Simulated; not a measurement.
# K3O at 10 levels of theory: results, times and hardware

K3O has 4 atoms, and is taken here with a charge of +1 and with spin multiplicity 5, which need not be its ground state. A run at the CCSD(T)/def2-TZVPP level (130 basis functions) needed 48 s, on 4 threads of an Arm Neoverse V1, building on an earlier run.

No bond of normal length joins K, K, K and O, which come within 3.60 Å. Single points, run with an electronic-structure code. Settings: unrestricted; no search from other starts. Each one ran with 4 threads of an Arm Neoverse V1.

| Method | Basis | Energy (hartree) | Correlation energy (hartree) | Wall time | Notes |
| --- | --- | --- | --- | --- | --- |
| BLYP-D4 | def2-TZVP (130 functions) | −1874.71685 | – | 8.0 s | started from an earlier run |
| PBE-D4 | def2-TZVP (130 functions) | −1873.98512 | – | 6.0 s | started from an earlier run |
| r²SCAN-D4 | def2-TZVP (130 functions) | −1874.56699 | – | 17 s | started from an earlier run |
| HF | STO-3G (44 functions) | −1852.99875 | – | 0.25 s |  |
| PBE0-D4 | def2-TZVP (130 functions) | −1874.13894 | – | 9.0 s | started from an earlier run |
| ωB97M-V | def2-TZVP (130 functions) | −1874.59765 | – | 46 s | started from an earlier run |
| B2PLYP | def2-TZVP (130 functions) | −1874.21962 | – | 9.5 s | 16 frozen orbitals; started from an earlier run |
| MP2 | def2-TZVP (130 functions) | −1872.78468 | −0.60964 | 1.7 s | 16 frozen orbitals; started from an earlier run |
| RPA@PBE | def2-TZVP (130 functions) | −1873.16105 | −1.00750 | 7.5 s | 16 frozen orbitals; started from an earlier run |
| CCSD(T) | def2-TZVPP (130 functions) | −1872.84525 | −0.67021 | 48 s | 16 frozen orbitals; started from an earlier run |

No ratio to PBE-D4/def2-TZVP is drawn for the higher levels, because of different settings or a start from an earlier run.

The CCSD(T)/def2-TZVPP run was launched with `dft run in.yaml --threads 4 --pin off --events-out ev --progress --plain --max-ram 3916MiB`.

Each time is the wall time of a single run on a host shared with other jobs, which makes it rough. The times of the program are those of a development build of December 2026. The results hold for the settings shown, and need not be converged.
